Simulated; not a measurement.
What HF and r²SCAN cost for CH7AlSiTe

CH7AlSiTe (SMILES C[SiH]1[AlH2-][TeH+]1) has 11 atoms, and is taken here as neutral and with spin multiplicity 1. A run at the r²SCAN-D4/def2-SVP level (111 basis functions) finished in 2.1 s, on 2 threads of an Arm Neoverse V2. Every run below took under ten seconds.

Neighbour distances include: Si–Te 2.86 Å, Al–Te 2.64 Å, Al–Si 2.46 Å, Si–C 1.92 Å. Single points, run with an electronic-structure code. Hardware for each run: 2 threads of an Arm Neoverse V2.

Method     Basis                     Energy (hartree)  Wall time  Notes
r²SCAN-D4  def2-SVP (111 functions)  −842.08311        2.1 s      no search from other starts; core potential
HF         STO-3G (57 functions)     −7113.24259       0.40 s

No ratio is drawn from the two times, since the runs differ in settings.

The r²SCAN-D4/def2-SVP run was launched with:
    dft run input.yaml --threads 2 --pin off --max-ram 4350MiB --events-out events.jsonl --progress --plain --runs-dir runs

Times are wall-clock times, each measured once on a host shared with other jobs, which makes it rough. The times of the program are those of a development build of December 2026. Unless noted, its times include a search for a lower state from other starts. The results hold for the settings shown, and need not be converged.
